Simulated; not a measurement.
# Timings for H2Se3: PBE, PBE0 and more

H2Se3 has 5 atoms, and is taken here as neutral and with spin multiplicity 3, which need not be its ground state. A run at the PBE0-D4/def2-TZVP level (156 basis functions) needed 12 s, on 4 threads of an Arm Neoverse V1. Every run below took under a minute.

Neighbour distances: Se–Se 2.33 Å, Se–H 1.48 Å. Single points, computed with an electronic-structure code. Settings: def2-TZVP (156 functions); unrestricted; no search from other starts. Each one ran with 4 threads of an Arm Neoverse V1.

| Method | Energy (hartree) | Wall time | Notes |
| --- | --- | --- | --- |
| PBE-D4 | −7204.71508 | 3.6 s | started from an earlier run |
| r²SCAN-D4 | −7205.74920 | 9.5 s | started from an earlier run |
| PBE0-D4 | −7204.92945 | 12 s |  |

No ratio to PBE-D4 is drawn for r²SCAN-D4 or PBE0-D4, because of different settings or a start from an earlier run.

The PBE0-D4 run was launched with `dft run in.yaml --threads 4 --pin off --events-out ev --progress --plain --max-ram 3916MiB`.

Times are wall-clock times, each measured once on a shared host, where other jobs can slow it. The program was a development build of December 2026, and later builds may differ in speed. The results hold for the settings shown, and need not be converged.
